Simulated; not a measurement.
# C6H18Ga2O2 at 7 levels of theory: results, times and hardware

C6H18Ga2O2 has 28 atoms, and is taken here as neutral and with spin multiplicity 1. A run at the RPA@PBE/def2-SVP level (266 basis functions) finished in 18 s, on 4 threads of an Intel Xeon Platinum 8259CL (Cascade Lake), building on an earlier run. Every run below took under a minute.

Neighbour distances include: Ga–Ga 2.99 Å, Ga–O 1.95 to 1.96 Å, C–O 1.43 Å, C–C 1.52 Å. Single points, run with an electronic-structure code. Settings: no search from other starts. Each one ran with 4 threads of an Intel Xeon Platinum 8259CL (Cascade Lake).

| Method | Basis | Energy (hartree) | Correlation energy (hartree) | HOMO–LUMO gap (eV) | Wall time | Notes |
| --- | --- | --- | --- | --- | --- | --- |
| PBE-D4 | def2-SVP (266 functions) | −4237.86784 | – | 5.26 | 5.5 s | started from an earlier run |
| r²SCAN-D4 | def2-TZVP (452 functions) | −4239.63489 | – | 5.82 | 17 s | started from an earlier run |
| HF | 6-31G (162 functions) | −4233.21810 | – | 13.70 | 3.8 s |  |
| B3LYP-D4 | 6-31G (162 functions) | −4239.11271 | – | 6.98 | 6.5 s |  |
| PBE0-D4 | def2-SVP (266 functions) | −4238.00754 | – | 7.50 | 11 s | started from an earlier run |
| MP2 | def2-SVP (266 functions) | −4234.91336 | −1.68550 | – | 12 s | 26 frozen orbitals; started from an earlier run |
| RPA@PBE | def2-SVP (266 functions) | −4235.80060 | −2.69489 | – | 18 s | 26 frozen orbitals; started from an earlier run |

With matching settings and hardware, B3LYP-D4/6-31G took about 1.7 times as long as HF/6-31G. No ratio to HF/6-31G is drawn for PBE0-D4/def2-SVP, MP2/def2-SVP or RPA@PBE/def2-SVP, since the runs differ in settings.

The RPA@PBE/def2-SVP run was launched with `dft run in.yaml --threads 4 --pin off --events-out ev --progress --plain --max-ram 6963MiB`.

Each time is the wall time of a single run on a shared host, where other jobs can slow it. The times of the program are those of a development build of December 2026. The results hold for the settings shown, and need not be converged.
